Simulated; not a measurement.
# Timings for Sr8Ti7SbO24: PBEsol and HSE06

The system is a supercell of composition Sr8Ti7SbO24 with a charge of −1 per cell. A run at the HSE06 level (40 atoms, 1×1×1 shifted k mesh) took 13 s, on one NVIDIA GB200 GPU and 8 threads of an Arm Neoverse V2.

Cell: 40 atoms, edges of 7.783 Å, angles of 90°, 11.79 Å³ per atom. Single point with forces, populations and analysis of states, run with an electronic-structure code. Settings: plane waves to 420 eV with PAW; a 1×1×1 shifted k mesh; no spin polarisation; symmetry off. HSE06 took 13 s on one NVIDIA GB200 GPU and 8 threads of an Arm Neoverse V2. Result: gap 0.46 eV, largest force 0.361 eV/Å.

At one k point in this cell, the results of HSE06 may be off.

Starting cell: 40 atoms, edges of 7.783 Å, angles of 90°, 11.79 Å³ per atom. Its atoms' positions may differ from those above. Relaxation of the atoms, run with an electronic-structure code. Further output: populations. Settings: plane waves to 420 eV with PAW; a 1×1×1 shifted k mesh; no spin polarisation; symmetry off. PBEsol took 5.8 s on one NVIDIA GB200 GPU and 8 threads of an Arm Neoverse V2. Result: gap 0.02 eV.

The HSE06 run was launched with `dft run in.yaml --threads 8 --pin off --max-ram 118750MiB --runs-dir r --events-out ev --progress --plain --backend cuda --devices 0, --max-vram 170GiB`.

Times are wall-clock times, each measured once on a shared host, where other jobs can slow it. Other jobs may have used the GPU too. The program was a development build of December 2026, and later builds may differ in speed. Gaps lie between the cell's highest filled and lowest empty level on the k mesh. The 1×1×1 mesh is coarse, and a denser one would cost more. Results belong to these settings; their convergence is not shown here.
